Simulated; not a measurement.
# C54H20S18: results and run times by method

C54H20S18 has 92 atoms, and is taken here with a charge of −1 and with spin multiplicity 2. A run at the PBE0-D4/def2-SVP level (1180 basis functions) needed 35 s, on one NVIDIA H100 GPU and 11 threads of an AMD EPYC 7R13 (Zen 3). Every run below took under a minute.

Neighbour distances: C–S 1.74 to 1.77 Å, C–C 1.38 to 1.44 Å, C–H 1.10 Å. Single points, run with an electronic-structure code. Settings: def2-SVP (1180 functions); unrestricted; no search from other starts; density fitting. Each one ran with one NVIDIA H100 GPU and 11 threads of an AMD EPYC 7R13 (Zen 3).
- PBE-D4 (started from an earlier run): 13 s; energy −9228.29697 hartree
- BHLYP-D4 (started from an earlier run): 57 s; energy −9232.39796 hartree
- PBE0-D4: 35 s; energy −9228.92140 hartree

No ratio to PBE-D4 is drawn for BHLYP-D4 or PBE0-D4, because of different settings or a start from an earlier run. ⟨S²⟩ of the unrestricted determinant reaches 0.95, against 0.75 for a pure spin state.

The PBE0-D4 run was launched with `dft run in.yaml --threads 11 --pin off --events-out ev --progress --plain --max-ram 174080MiB --backend cuda --devices 0, --max-vram 75GiB`.

Times are wall-clock times, each measured once on a host shared with other jobs, which makes it rough. The program was a development build of December 2026, and later builds may differ in speed. Results belong to these settings; their convergence is not shown here.
